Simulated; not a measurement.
VCl3: results and run times by method

VCl3 has 4 atoms, and is taken here as neutral and with spin multiplicity 1. A run at the CCSD(T)/def2-TZVPP level (190 basis functions) finished in 69 s, on 4 threads of an Arm Neoverse V1, building on an earlier run.

Neighbour distances: V–Cl 2.12 Å. Single points, computed with an electronic-structure code. Settings: no search from other starts; started from an earlier run. Each run used 4 threads of an Arm Neoverse V1.

Method     Basis                       Energy (hartree)  Correlation energy (hartree)  HOMO–LUMO gap (eV)  Wall time  Notes
PBE-D4     def2-TZVP (156 functions)   −2324.00984       –                             0.22                1.4 s
r²SCAN-D4  def2-TZVP (156 functions)   −2324.66865       –                             0.88                3.9 s
B3LYP-D4   def2-TZVP (156 functions)   −2324.85127       –                             3.18                2.6 s
BHLYP-D4   def2-TZVP (156 functions)   −2324.73674       –                             7.33                6.0 s
PBE0-D4    def2-TZVP (156 functions)   −2324.11289       –                             3.76                5.5 s
MP2        def2-TZVP (156 functions)   −2322.47253       −0.93125                      –                   2.3 s      20 frozen orbitals
RPA@PBE    def2-TZVP (156 functions)   −2322.97891       −1.57239                      –                   11 s       20 frozen orbitals
CCSD(T)    def2-TZVPP (190 functions)  −2322.66768       −1.12006                      –                   69 s       20 frozen orbitals

No ratio to PBE-D4/def2-TZVP is drawn for the higher levels, because of different settings or a start from an earlier run.

Neighbour distances: V–Cl 2.12 Å. Single points, computed with an electronic-structure code. Settings: def2-TZVP (156 functions); no search from other starts; started from an earlier run. Each run used 2 threads of an AMD EPYC 9R45 (Zen 5).

Method  Energy (hartree)  HOMO–LUMO gap (eV)  Wall time  Notes
PBE-D4  −2324.00984       0.22                1.1 s
HF      −2321.54121       13.85               2.8 s
B2PLYP  −2324.19960       –                   3.3 s      20 frozen orbitals

No ratio to PBE-D4 is drawn for B2PLYP, because of a start from an earlier run.

The CCSD(T)/def2-TZVPP run was launched with:
    dft run in.yaml --threads 4 --pin off --events-out ev --progress --plain --max-ram 3916MiB

Each time is the wall time of a single run on a host shared with other jobs, which makes it rough. The times of the program are those of a development build of December 2026. The results hold for the settings shown, and need not be converged.
